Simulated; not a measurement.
# How long does r²SCAN take for Zr2CrN2?

The system is a crystal of composition Zr2CrN2. A run at the r²SCAN level (10 atoms, 10×10×4 k mesh) took 30 s, on 1 thread of an Intel Xeon 6975P-C (Granite Rapids). Every run below took under a minute.

Cell: 10 atoms, space group P4/nmm, edges of 3.206, 3.206 and 11.909 Å, angles of 90°, 12.24 Å³ per atom. Single points with forces and stress, run with an electronic-structure code. Settings: no spin polarisation. Each one ran with 1 thread of an Intel Xeon 6975P-C (Granite Rapids).
- PBE (plane waves to 420 eV with PAW; 6×6×2 mesh): 3.9 s; no gap, pressure 0.0 GPa, largest force 0.042 eV/Å
- r²SCAN (plane waves to 500 eV with PAW; 10×10×4 mesh): 30 s; no gap, pressure −1.9 GPa, largest force 0.296 eV/Å

No cost ratio is given, since the runs differ in settings.

The r²SCAN run was launched with `dft run input.yaml --threads 1 --pin off --max-ram 2560MiB --backend cpu --events-out ev --progress --plain --runs-dir out`.

Times are wall-clock times, each measured once on a host shared with other jobs, which makes it rough. The program was a development build of December 2026, and later builds may differ in speed. Results belong to these settings; their convergence is not shown here.
